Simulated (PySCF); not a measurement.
# Timings for C5H5F2NO2: KT2 and PBE0

C5H5F2NO2 (SMILES COC=C(C#N)OC(F)F) has 15 atoms, and is taken here as neutral and with spin multiplicity 1. An NMR calculation at the PBE0/pcSseg-1 level (195 basis functions) took 32 s in PySCF, on 1 thread of an Intel Xeon Platinum 8581C (Emerald Rapids).

Neighbour distances include: C–F 1.34 to 1.36 Å, C–O 1.33 to 1.42 Å, C–N 1.15 Å, C–C 1.35 to 1.41 Å. NMR calculations with field gradients, run with PySCF 2.14.0 (with in-house routines). Settings: density fitting. Each run used 1 thread of an Intel Xeon Platinum 8581C (Emerald Rapids).
- KT2 (pcSseg-0, 100 functions; continuum solvent, tetrahydrofuran): 11 s; mean C shielding 72.9 ppm, mean H shielding 27.15 ppm, HOMO–LUMO gap 3.90 eV
- PBE0 (pcSseg-1, 195 functions): 32 s; mean C shielding 70.3 ppm, mean H shielding 26.46 ppm, HOMO–LUMO gap 5.87 eV

No ratio is drawn from the two times, since the runs differ in settings.

Times are wall-clock times, each measured once on a host shared with other jobs, which makes it rough. The results hold for the settings shown, and need not be converged.
